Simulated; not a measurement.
How long does CCSD(T) take for Fe2S?

Fe2S has 3 atoms, and is taken here with a charge of +1 and with spin multiplicity 2. A run at the CCSD(T)/def2-TZVP level (127 basis functions) took 47 s, on 4 threads of an Arm Neoverse V2, building on an earlier run. Every run below took under five minutes.

Neighbour distances: Fe–Fe 2.59 Å, Fe–S 2.12 Å. Single points, run with an electronic-structure code. Settings: unrestricted. Each run used 4 threads of an Arm Neoverse V2.

Method        Basis                      Energy (hartree)  Correlation energy (hartree)  Wall time  Notes
PBE-D4        def2-TZVP (127 functions)  −2924.78312       –                             5.5 s      no search from other starts; started from an earlier run
revPBE-D4     def2-TZVP (127 functions)  −2925.15994       –                             6.0 s      no search from other starts; started from an earlier run
B97M-V        def2-TZVP (127 functions)  −2924.73723       –                             30 s       no search from other starts; started from an earlier run
r²SCAN-D4     def2-TZVP (127 functions)  −2925.34880       –                             16 s       no search from other starts; started from an earlier run
HF            6-31G (67 functions)       −2921.61603       –                             8.0 s      no search from other starts
CAM-B3LYP-D4  def2-TZVP (127 functions)  −2925.53973       –                             17 s       no search from other starts; started from an earlier run
PBE0-D4       def2-TZVP (127 functions)  −2924.81692       –                             2.3 min    started from an earlier run; also forces
ωB97X-V       def2-TZVP (127 functions)  −2925.02135       –                             61 s       no search from other starts; started from an earlier run
B2PLYP        def2-TZVP (127 functions)  −2924.84270       –                             16 s       15 frozen orbitals; no search from other starts; started from an earlier run
RPA@PBE       def2-TZVP (127 functions)  −2923.62345       −1.70259                      5.0 s      15 frozen orbitals; no search from other starts; started from an earlier run
CCSD(T)       def2-TZVP (127 functions)  −2923.24186       −1.03413                      47 s       15 frozen orbitals; no search from other starts; started from an earlier run

No ratio to PBE-D4/def2-TZVP is drawn for the higher levels, because of different settings or a start from an earlier run. ⟨S²⟩ of the unrestricted determinant reaches 4.69, against 0.75 for a pure spin state. The T1 diagnostic reaches 0.066, so coupled cluster is less dependable here than usual.

The CCSD(T)/def2-TZVP run was launched with:
    dft run in.yaml --threads 4 --pin off --events-out ev --progress --plain --max-ram 3916MiB

Times are wall-clock times, each measured once on a host shared with other jobs, which makes it rough. The times of the program are those of a development build of December 2026. Unless noted, its times include a search for a lower state from other starts. Results belong to these settings; their convergence is not shown here.
